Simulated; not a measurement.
# Timings for SiH2O: PBE, CCSDT(Q) and more

SiH2O has 4 atoms, and is taken here with a charge of +1 and with spin multiplicity 4, which need not be its ground state. A run at the CCSDT(Q)/cc-pVTZ level (92 basis functions) finished in 29 s, on one NVIDIA H100 GPU and 2 threads of an AMD EPYC 7R13 (Zen 3). Every run below took under five minutes.

Neighbour distances: Si–O 1.68 Å, Si–H 1.47 Å. Single points, computed with an electronic-structure code.

| Method | Basis | Energy (hartree) | Correlation energy (hartree) | Wall time | Hardware | Notes |
| --- | --- | --- | --- | --- | --- | --- |
| PBE | cc-pVTZ (92 functions) | −365.15174 | – | 7.0 s | 1 × NVIDIA H100 + 2 threads, AMD EPYC 7R13 (Zen 3) | unrestricted |
| r²SCAN | cc-pVTZ (92 functions) | −365.32123 | – | 4.9 s | 1 × NVIDIA H100 + 2 threads, AMD EPYC 7R13 (Zen 3) | unrestricted |
| HF | cc-pVTZ (92 functions) | −364.50576 | – | 2.7 s | 1 thread, AMD EPYC 7R13 (Zen 3) | unrestricted |
| B3LYP | cc-pVTZ (92 functions) | −365.39734 | – | 6.0 s | 1 × NVIDIA H100 + 2 threads, AMD EPYC 7R13 (Zen 3) | unrestricted |
| PBE0 | cc-pVTZ (92 functions) | −365.17296 | – | 6.5 s | 1 × NVIDIA H100 + 2 threads, AMD EPYC 7R13 (Zen 3) | unrestricted |
| ωB97M-V | cc-pVTZ (92 functions) | −365.31993 | – | 2.5 s | 1 × NVIDIA H100 + 2 threads, AMD EPYC 7R13 (Zen 3) | unrestricted |
| B2PLYP | cc-pVTZ (92 functions) | −365.19776 | – | 1.9 s | 1 × NVIDIA H100 + 2 threads, AMD EPYC 7R13 (Zen 3) | 6 frozen orbitals; unrestricted |
| MP2 | cc-pVDZ (42 functions) | −364.63900 | −0.17815 | 1.9 s | 1 thread, Arm Neoverse V1 | 6 frozen orbitals; unrestricted; also forces |
| RPA@PBE | cc-pVTZ (92 functions) | −364.97441 | −0.53110 | 5.5 s | 1 × NVIDIA H100 + 2 threads, AMD EPYC 7R13 (Zen 3) | 6 frozen orbitals; unrestricted |
| SC-NEVPT2(3,5) | cc-pVDZ (42 functions) | −364.63937 | – | 6.0 s | 1 thread, Arm Neoverse V1 | frozen core; restricted open-shell |
| CCSD(T) | cc-pVTZ (92 functions) | −364.79205 | −0.28628 | 7.0 s | 1 × NVIDIA H100 + 2 threads, AMD EPYC 7R13 (Zen 3) | 6 frozen orbitals; unrestricted |
| CCSDT | cc-pVDZ (42 functions) | −364.68927 | −0.23907 | 1.8 min | 1 thread, Arm Neoverse V1 | 6 frozen orbitals; restricted open-shell; also forces |
| CCSDT(Q) | cc-pVTZ (92 functions) | −364.79532 | −0.28955 | 29 s | 1 × NVIDIA H100 + 2 threads, AMD EPYC 7R13 (Zen 3) | 6 frozen orbitals; unrestricted |

No ratio to PBE/cc-pVTZ is drawn for the higher levels, because of different hardware or settings or searches for a lower state. CCSDT(Q)/cc-pVTZ lies 3.27 millihartree below CCSD(T)/cc-pVTZ. The T1 diagnostic reaches 0.072, so coupled cluster is less dependable here than usual.

The CCSDT(Q)/cc-pVTZ run was launched with `dft run in.yaml --threads 2 --pin off --events-out ev --progress --plain --max-ram 16896MiB --backend cuda --devices 0, --max-vram 18GiB`.

Times are wall-clock times, each measured once on a shared host, where other jobs can slow it. Other jobs may have used the GPU too. The program was a development build of December 2026, and later builds may differ in speed. Unless noted, its times include a search for a lower state from other starts. Results belong to these settings; their convergence is not shown here.
